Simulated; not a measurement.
# The cost of calculations on SiP

SiP has 2 atoms, and is taken here with a charge of +1 and with spin multiplicity 3, which need not be its ground state. A run at the full CI/cc-pVDZ level (36 basis functions) finished in 43 s, on one NVIDIA H100 GPU and 2 threads of an AMD EPYC 7R13 (Zen 3). Every run below took under five minutes.

Neighbour distances: Si–P 2.34 Å. Single points, run with an electronic-structure code.

| Method | Basis | Energy (hartree) | Correlation energy (hartree) | Wall time | Hardware | Notes |
| --- | --- | --- | --- | --- | --- | --- |
| PBE | cc-pVTZ (68 functions) | −630.15324 | – | 4.3 s | 1 thread, Intel Xeon Platinum 8259CL (Cascade Lake) | unrestricted |
| r²SCAN | cc-pVTZ (68 functions) | −630.39479 | – | 9.5 s | 1 thread, Intel Xeon Platinum 8259CL (Cascade Lake) | unrestricted |
| HF | cc-pVTZ (68 functions) | −629.34506 | – | 7.5 s | 1 thread, Intel Xeon Platinum 8259CL (Cascade Lake) | unrestricted |
| B3LYP | cc-pVTZ (68 functions) | −630.49350 | – | 1.8 s | 1 thread, Intel Xeon Platinum 8259CL (Cascade Lake) | unrestricted |
| PBE0 | cc-pVTZ (68 functions) | −630.20224 | – | 4.8 s | 1 thread, Intel Xeon Platinum 8259CL (Cascade Lake) | unrestricted |
| ωB97M-V | cc-pVTZ (68 functions) | −630.42424 | – | 18 s | 1 thread, Intel Xeon Platinum 8259CL (Cascade Lake) | unrestricted |
| B2PLYP | cc-pVTZ (68 functions) | −630.21650 | – | 13 s | 1 thread, Intel Xeon Platinum 8259CL (Cascade Lake) | 10 frozen orbitals; unrestricted |
| MP2 | def2-SVP (36 functions) | −629.24322 | −0.13268 | 4.3 s | 1 thread, Intel Xeon Platinum 8259CL (Cascade Lake) | 10 frozen orbitals; restricted open-shell |
| RPA@PBE | cc-pVTZ (68 functions) | −629.66814 | −0.34802 | 8.5 s | 1 thread, Intel Xeon Platinum 8259CL (Cascade Lake) | 10 frozen orbitals; unrestricted |
| CCSD(T) | cc-pVTZ (68 functions) | −629.55199 | −0.21246 | 15 s | 1 thread, Intel Xeon Platinum 8259CL (Cascade Lake) | 10 frozen orbitals; restricted open-shell |
| CCSDT(Q) | cc-pVTZ (68 functions) | −629.55468 | −0.21514 | 79 s | 1 thread, Intel Xeon Platinum 8259CL (Cascade Lake) | 10 frozen orbitals; restricted open-shell |
| CCSDTQ | 6-31G (26 functions) | −629.33033 | −0.09042 | 24 s | 1 thread, Intel Xeon Platinum 8259CL (Cascade Lake) | 10 frozen orbitals; restricted open-shell |
| full CI | 6-31G (26 functions) | −629.33034 | – | 10 s | 1 thread, Intel Xeon Platinum 8259CL (Cascade Lake) | 10 frozen orbitals; restricted open-shell |
| full CI | cc-pVDZ (36 functions) | −629.49890 | – | 43 s | 1 × NVIDIA H100 + 2 threads, AMD EPYC 7R13 (Zen 3) | 10 frozen orbitals; restricted open-shell |

No ratio to PBE/cc-pVTZ is drawn for the higher levels, because of different hardware or settings or searches for a lower state. CCSDT(Q)/cc-pVTZ lies 2.69 millihartree below CCSD(T)/cc-pVTZ.

Another geometry was used too. Neighbour distances: Si–P 2.22 Å. The geometry need not be a minimum. Single points, run with an electronic-structure code.

| Method | Basis | Energy (hartree) | Wall time | Hardware | Notes |
| --- | --- | --- | --- | --- | --- |
| PBE | cc-pVDZ (36 functions) | −630.13391 | 3.3 s | 1 thread, AMD EPYC 7R13 (Zen 3) | unrestricted |
| MRCISD+Q(4,4) | 6-31G (26 functions) | −629.32315 | 1.5 s | 1 thread, Arm Neoverse V2 | frozen core; restricted open-shell |

No ratio is drawn from the two times, since the runs differ in hardware and settings. A busy host probably lengthened the run of PBE/cc-pVDZ.

The full CI/cc-pVDZ run was launched with `dft run in.yaml --threads 2 --pin off --events-out ev --progress --plain --max-ram 49920MiB --backend cuda --devices 0, --max-vram 37GiB`.

Times are wall-clock times, each measured once on a host shared with other jobs, which makes it rough. Other jobs may have used the GPU too. The program was a development build of December 2026, and later builds may differ in speed. Unless noted, its times include a search for a lower state from other starts. Results belong to these settings; their convergence is not shown here.
